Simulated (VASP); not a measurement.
The cost of calculations on SrCrO4

The system is a crystal of composition SrCrO4. A run at the r²SCAN level (12 atoms, 6×6×6 k mesh) needed 38 min in VASP, with 1 MPI rank on an AMD EPYC (Zen 5).

Cell: 12 atoms, space group I4_1/a, edges of 6.886 Å, angles of 137.7°, 137.7° and 61.4°, 12.19 Å³ per atom. Single points with forces, stress and field gradients, computed with VASP 6.6.1. Settings: plane waves to 520 eV with PAW (Cr_pv, O, Sr_sv); a 6×6×6 k mesh; no spin polarisation. Hardware for each run: 1 MPI rank on an AMD EPYC (Zen 5).

Method  Gap (eV)  Pressure (GPa)  Largest force (eV/Å)  Wall time
PBE     2.36      17.4            0.136                 13 min
r²SCAN  2.64      13.7            0.200                 38 min

On like hardware and at like settings, r²SCAN took about 3.0 times as long as PBE. From PBE to r²SCAN the gap goes from 2.36 to 2.64 eV. The time of r²SCAN includes a first step with PBE, which took 8.8 min.

Each step of the r²SCAN run was launched with:
    mpirun -np 1 vasp_std > vasp.out

Times are wall-clock times, each measured once on a host shared with other jobs, which makes it rough. Gaps are read on the k mesh, which can miss the band edges. Results belong to these settings; their convergence is not shown here.
